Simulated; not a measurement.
# Timings for C4H10GeS: HF and r²SCAN

C4H10GeS (SMILES SC1C[CH2][GeH2][CH2]1) has 16 atoms, and is taken here as neutral and with spin multiplicity 1. A run at the r²SCAN-D4/def2-SVP level (156 basis functions) finished in 2.5 s, on 4 threads of an Arm Neoverse V1. Every run below took under ten seconds.

Neighbour distances include: Ge–C 1.99 Å, C–S 1.83 Å, C–C 1.52 to 1.53 Å, Ge–H 1.50 to 1.51 Å. Single points, run with an electronic-structure code. Hardware for each run: 4 threads of an Arm Neoverse V1.
- r²SCAN-D4 (def2-SVP, 156 functions; no search from other starts): 2.5 s; energy −2633.00672 hartree
- HF (STO-3G, 57 functions): 0.28 s; energy −2600.42514 hartree

No cost ratio is given, since the runs differ in settings.

The r²SCAN-D4/def2-SVP run was launched with `dft run input.yaml --threads 4 --pin off --max-ram 7830MiB --events-out events.jsonl --progress --plain --runs-dir runs`.

Times are wall-clock times, each measured once on a host shared with other jobs, which makes it rough. The program was a development build of December 2026, and later builds may differ in speed. Unless noted, its times include a search for a lower state from other starts. The results hold for the settings shown, and need not be converged.
